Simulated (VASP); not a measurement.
# GaB24N25 at 2 levels of theory: results, times and hardware

The system is a slab of composition GaB24N25. A run at the HSE06 level (50 atoms, 1×1×1 k mesh) needed 15 min in VASP, on one NVIDIA H100 GPU and 4 MPI ranks on an AMD EPYC 7R13 (Zen 3).

Cell: 50 atoms, edges of 12.518, 12.518 and 15.000 Å, angles of 90°, 90° and 120°. Single points with forces and stress, computed with VASP 6.6.1. Settings: plane waves to 520 eV with PAW (B, Ga_d, N); a 1×1×1 k mesh; no spin polarisation.
- PBEsol: 11 min with 1 MPI rank on an AMD EPYC 7R13 (Zen 3); gap 4.13 eV, largest force 0.089 eV/Å
- HSE06 (PRECFOCK = Fast): 15 min on one NVIDIA H100 GPU and 4 MPI ranks on an AMD EPYC 7R13 (Zen 3); gap 5.34 eV, largest force 0.131 eV/Å

No cost ratio is given, since the runs differ in hardware and settings. The gap is 1.21 eV wider with HSE06 than with PBEsol. The time of HSE06 includes a first step with PBE, which took 2.2 min. A busy host probably lengthened the run of HSE06.

Each step of the HSE06 run was launched with `mpirun -np 4 vasp_gam > vasp.out`.

Times are wall-clock times, each measured once on a shared host, where other jobs can slow it. Other jobs may have used the GPU too. Gaps lie between the cell's highest filled and lowest empty level on the k mesh. The results hold for the settings shown, and need not be converged.
